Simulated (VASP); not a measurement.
# HoS: results and run times by method

The system is a crystal of composition HoS. A run at the r²SCAN level (2 atoms, 6×6×6 k mesh) took 2.4 min in VASP, with 1 MPI rank on an Intel Xeon Platinum 8488C (Sapphire Rapids). Every run below took under five minutes.

Cell: 2 atoms, space group Pm-3m, edges of 3.297 Å, angles of 90°, 17.92 Å³ per atom. Single points, computed with VASP 6.6.1.

| Method | Basis | k mesh | Gap (eV) | Pressure (GPa) | Net moment (μB) | Wall time | Hardware | Notes |
| --- | --- | --- | --- | --- | --- | --- | --- | --- |
| PBE | PAW (Ho, S), 600 eV | 8×8×8 | none | 12.8 | 3.54 | 2.2 min | 1 MPI rank, AMD EPYC 7R13 (Zen 3) | spin-polarised; also populations |
| r²SCAN | PAW (Ho, S), 520 eV | 6×6×6 | none | 9.9 | – | 2.4 min | 1 MPI rank, Intel Xeon Platinum 8488C (Sapphire Rapids) | no spin polarisation |

No ratio is drawn from the two times, since the runs differ in hardware and settings.

The r²SCAN run was launched with `mpirun -np 1 vasp_std > vasp.out`.

Times are wall-clock times, each measured once on a shared host, where other jobs can slow it. Some runs may not have reached the lowest state. The results hold for the settings shown, and need not be converged.
